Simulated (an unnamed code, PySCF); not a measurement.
# InHBrF: r²SCAN and CCSD(T)

InHBrF (SMILES [F][InH][Br]) has 4 atoms, and is taken here as neutral and with spin multiplicity 1. A run at the CCSD(T)/ccECP-aug-cc-pVDZ level (75 basis functions) finished in 32 s in PySCF, on 1 thread of an Intel Xeon at 2.5 GHz (Skylake/Cascade Lake).

Neighbour distances: In–Br 2.38 Å, In–F 1.86 Å, In–H 1.57 Å. Single point, computed with PySCF 2.14.0. Settings: ccECP-aug-cc-pVDZ (75 functions); core potential. CCSD(T) took 32 s on 1 thread of an Intel Xeon at 2.5 GHz (Skylake/Cascade Lake). Result: energy −40.05847 hartree, correlation energy −0.40922 hartree.

Neighbour distances at the start: In–Br 2.64 Å, In–F 2.14 Å, In–H 1.60 Å. Geometry optimisation, run with the unnamed code. Settings: def2-SVP (77 functions); core potential; r²SCAN-D4. Result: energy −2864.42708 hartree, dipole 2.80 D.

The CCSD(T)/ccECP-aug-cc-pVDZ run was launched with `OMP_NUM_THREADS=1 python calc.py`.

Times are wall-clock times, each measured once on a shared host, where other jobs can slow it. Results belong to these settings; their convergence is not shown here.
